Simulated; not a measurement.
What r²SCAN and CCSD(T) cost for C4H5NO3Si

C4H5NO3Si (SMILES N#CC1([SiH3])COC(=O)O1) has 14 atoms, and is taken here as neutral and with spin multiplicity 1. A run at the CCSD(T)/def2-SVP level (155 basis functions) took 1.9 min, on 2 threads of an Arm Neoverse V2. Every run below took under five minutes.

Neighbour distances include: Si–C 1.93 Å, C–O 1.18 to 1.43 Å, C–N 1.16 Å, C–C 1.46 to 1.54 Å. Single points, run with an electronic-structure code. Hardware for each run: 2 threads of an Arm Neoverse V2.

Method   Basis                       Energy (hartree)  Correlation energy (hartree)  Wall time  Notes
MP2      def2-TZVPP (360 functions)  −724.14178        −1.61683                      25 s       13 frozen orbitals
CCSD(T)  def2-SVP (155 functions)    −723.30433        −1.39484                      1.9 min    13 frozen orbitals

No ratio is drawn from the two times, since the runs differ in settings.

Another geometry was used too. Neighbour distances include: Si–C 1.94 Å, C–O 1.18 to 1.43 Å, C–N 1.14 Å, C–C 1.44 to 1.55 Å. Single point, run with an electronic-structure code. Settings: def2-SVP (155 functions); no search from other starts. r²SCAN-D4 took 5.1 s on 2 threads of an Arm Neoverse V2. Result: energy −724.64693 hartree, HOMO–LUMO gap 5.89 eV.

The CCSD(T)/def2-SVP run was launched with:
    dft run input.yaml --threads 2 --pin off --max-ram 5220MiB --events-out events.jsonl --progress --plain --runs-dir runs

Times are wall-clock times, each measured once on a host shared with other jobs, which makes it rough. The program was a development build of December 2026, and later builds may differ in speed. Unless noted, its times include a search for a lower state from other starts. Results belong to these settings; their convergence is not shown here.
